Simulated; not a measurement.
What BLYP and CCSD(T) cost for C2H9AlOSi

C2H9AlOSi (SMILES C[SiH2][Al]([CH3])[OH]) has 14 atoms, and is taken here as neutral and with spin multiplicity 1. A run at the CCSD(T)/def2-TZVPP level (303 basis functions) took 8.5 min, on 4 threads of an Intel Xeon Platinum 8259CL (Cascade Lake).

Neighbour distances include: Al–Si 2.46 Å, Al–O 1.70 Å, Si–C 1.89 Å, Al–C 1.95 Å. Single points, computed with an electronic-structure code. Each run used 4 threads of an Intel Xeon Platinum 8259CL (Cascade Lake).

Method      Basis                       Energy (hartree)  Correlation energy (hartree)  HOMO–LUMO gap (eV)  Dipole (D)  Wall time  Notes
BLYP-D4     def2-TZVPP (303 functions)  −688.88253        –                             4.21                –           3.0 s
revPBE-D4   def2-TZVPP (303 functions)  −688.79136        –                             4.25                –           3.0 s
B97M-V      def2-TZVPP (303 functions)  −688.77724        –                             4.54                –           11 s
r²SCAN-D4   def2-TZVPP (303 functions)  −688.79020        –                             4.66                0.86        6.0 s      also forces
HSE06-D4    def2-TZVPP (303 functions)  −688.49600        –                             5.30                –           4.8 s
PBE0-D4     def2-TZVPP (303 functions)  −688.51817        –                             6.06                –           4.5 s
r²SCANh-D4  def2-TZVPP (303 functions)  −688.77972        –                             5.33                –           7.0 s
B2PLYP      def2-TZVPP (303 functions)  −688.56299        –                             –                   –           9.0 s      13 frozen orbitals
MP2         def2-QZVPP (581 functions)  −687.73221        −0.86270                      –                   –           43 s       13 frozen orbitals
RPA@PBE     def2-TZVPP (303 functions)  −688.16880        −1.38270                      –                   –           14 s       13 frozen orbitals
CCSD(T)     def2-TZVPP (303 functions)  −687.73945        −0.89363                      –                   –           8.5 min    13 frozen orbitals

With matching settings and hardware, B2PLYP/def2-TZVPP took about 3.0 times as long as BLYP-D4/def2-TZVPP, RPA@PBE/def2-TZVPP about 4.6 times and CCSD(T)/def2-TZVPP about 170 times. No ratio to BLYP-D4/def2-TZVPP is drawn for r²SCAN-D4/def2-TZVPP or MP2/def2-QZVPP, since the runs differ in settings.

The CCSD(T)/def2-TZVPP run was launched with:
    dft run in.yaml --threads 4 --pin off --events-out ev --progress --plain --max-ram 10444MiB

Times are wall-clock times, each measured once on a shared host, where other jobs can slow it. The times of the program are those of a development build of December 2026. Unless noted, its times include a search for a lower state from other starts. The results hold for the settings shown, and need not be converged.
